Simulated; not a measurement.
# Timings for LuSi2N: PBE and r²SCAN

The system is a crystal of composition LuSi2N. A run at the r²SCAN level (8 atoms, 12×12×4 k mesh) needed 32 s, on 1 thread of an Intel Xeon 6975P-C (Granite Rapids). Every run below took under a minute.

Cell: 8 atoms, space group P-3m1, edges of 4.102, 4.102 and 9.140 Å, angles of 90°, 90° and 120°, 16.65 Å³ per atom. Single points with forces and stress, computed with an electronic-structure code. Settings: no spin polarisation. Each run used 1 thread of an Intel Xeon 6975P-C (Granite Rapids).
- PBE (plane waves to 420 eV with PAW; 6×6×4 mesh): 6.1 s; no gap, pressure 0.0 GPa, largest force 0.128 eV/Å
- r²SCAN (plane waves to 500 eV with PAW; 12×12×4 mesh): 32 s; no gap, pressure −1.9 GPa, largest force 0.221 eV/Å

No cost ratio is given, since the runs differ in settings.

The r²SCAN run was launched with `dft run input.yaml --threads 1 --pin off --max-ram 2560MiB --backend cpu --events-out ev --progress --plain --runs-dir out`.

Each time is the wall time of a single run on a shared host, where other jobs can slow it. The times of the program are those of a development build of December 2026. The results hold for the settings shown, and need not be converged.
